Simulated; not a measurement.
The cost of calculations on BSiNH6Se

BSiNH6Se (SMILES BN[Se][SiH3]) has 10 atoms, and is taken here as neutral and with spin multiplicity 1. A run at the r²SCAN-D4/def2-SVP level (108 basis functions) took 1.5 s, on 2 threads of an Intel Xeon at 2.7 GHz. Every run below took under ten seconds.

Neighbour distances include: Si–Se 2.28 Å, N–Se 1.88 Å, B–N 1.38 Å, Si–H 1.46 Å. Single points, run with an electronic-structure code. Hardware for each run: 2 threads of an Intel Xeon at 2.7 GHz.

Method     Basis                     Energy (hartree)  Wall time  Notes
r²SCAN-D4  def2-SVP (108 functions)  −2773.74516       1.5 s      no search from other starts
HF         STO-3G (43 functions)     −2740.82025       0.27 s

No cost ratio is given, since the runs differ in settings.

The r²SCAN-D4/def2-SVP run was launched with:
    dft run input.yaml --threads 2 --pin off --max-ram 4350MiB --events-out events.jsonl --progress --plain --runs-dir runs

Each time is the wall time of a single run on a shared host, where other jobs can slow it. The times of the program are those of a development build of December 2026. Unless noted, its times include a search for a lower state from other starts. Results belong to these settings; their convergence is not shown here.
